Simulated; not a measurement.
# Si47C48N: results and run times by method

The system is a supercell of composition Si47C48N. A run at the HSE06 level (96 atoms, 1×1×1 shifted k mesh) took 53 s, on one NVIDIA GB300 GPU and 8 threads of an Arm Neoverse V2. Every run below took under five minutes.

Cell: 96 atoms, edges of 9.234, 10.663 and 10.076 Å, angles of 90°, 10.33 Å³ per atom. Single points with forces, populations and analysis of states, run with an electronic-structure code. Settings: a 1×1×1 shifted k mesh; spin-polarised; symmetry off.
- LDA (plane waves to 420 eV with PAW): 6.9 s on one NVIDIA H100 GPU and 5 threads of an AMD EPYC 7R13 (Zen 3); gap 0.46 eV, largest force 0.162 eV/Å, net moment 1.00 μB
- PBE (plane waves to 420 eV with PAW): 7.7 s on one NVIDIA H100 GPU and 5 threads of an AMD EPYC 7R13 (Zen 3); gap 0.61 eV, largest force 0.212 eV/Å, net moment 1.00 μB
- r²SCAN (plane waves to 500 eV with PAW): 10 s on one NVIDIA GB300 GPU and 8 threads of an Arm Neoverse V2; gap 1.07 eV, largest force 0.522 eV/Å, net moment 1.00 μB
- HSE06 (plane waves to 420 eV with PAW): 53 s on one NVIDIA GB300 GPU and 8 threads of an Arm Neoverse V2; gap 1.76 eV, largest force 0.231 eV/Å, net moment 1.00 μB
- PBE0 (plane waves to 420 eV with PAW): 62 s on one NVIDIA H100 GPU and 5 threads of an AMD EPYC 7R13 (Zen 3); gap 2.51 eV, largest force 0.243 eV/Å, net moment 1.00 μB

No ratio to PBE is drawn for r²SCAN, HSE06 or PBE0, because of different hardware or settings or searches for a lower state. From PBE to HSE06 the gap goes from 0.61 to 1.76 eV.

The PBE0 run was launched with `dft run in.yaml --threads 5 --pin off --max-ram 38950MiB --runs-dir r --events-out ev --progress --plain --backend cuda --devices 0, --max-vram 37GiB`.

Times are wall-clock times, each measured once on a host shared with other jobs, which makes it rough. Other jobs may have used the GPU too. The times of the program are those of a development build of December 2026. With spin, its times can include a search for a lower state. Gaps lie between the cell's highest filled and lowest empty level on the k mesh. The results hold for the settings shown, and need not be converged.
